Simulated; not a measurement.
# Timings for Cd32NTe31: PBEsol and HSE06

The system is a supercell of composition Cd32NTe31 with a charge of −1 per cell. A run at the HSE06 level (64 atoms, 1×1×1 shifted k mesh) needed 1.9 min, on one NVIDIA GB300 GPU and 8 threads of an Arm Neoverse V2.

Cell: 64 atoms, edges of 12.979 Å, angles of 90°, 34.16 Å³ per atom. Single point with forces, populations and analysis of states, run with an electronic-structure code. Settings: plane waves to 420 eV with PAW; a 1×1×1 shifted k mesh; no spin polarisation; symmetry off. HSE06 took 1.9 min on one NVIDIA GB300 GPU and 8 threads of an Arm Neoverse V2. Result: gap 2.34 eV, largest force 0.070 eV/Å.

Starting cell: 64 atoms, edges of 12.979 Å, angles of 90°, 34.16 Å³ per atom. Its atoms' positions may differ from those above. Relaxation of the atoms, computed with an electronic-structure code. Further output: populations. Settings: plane waves to 420 eV with PAW; a 1×1×1 shifted k mesh; no spin polarisation; symmetry off. PBEsol took 16 s on one NVIDIA GB300 GPU and 8 threads of an Arm Neoverse V2. Result: gap 1.47 eV.

The HSE06 run was launched with `dft run in.yaml --threads 8 --pin off --max-ram 118750MiB --runs-dir r --events-out ev --progress --plain --backend cuda --devices 0,`.

Times are wall-clock times, each measured once on a shared host, where other jobs can slow it. Other jobs may have used the GPU too. The times of the program are those of a development build of December 2026. Gaps lie between the cell's highest filled and lowest empty level on the k mesh. Results belong to these settings; their convergence is not shown here.
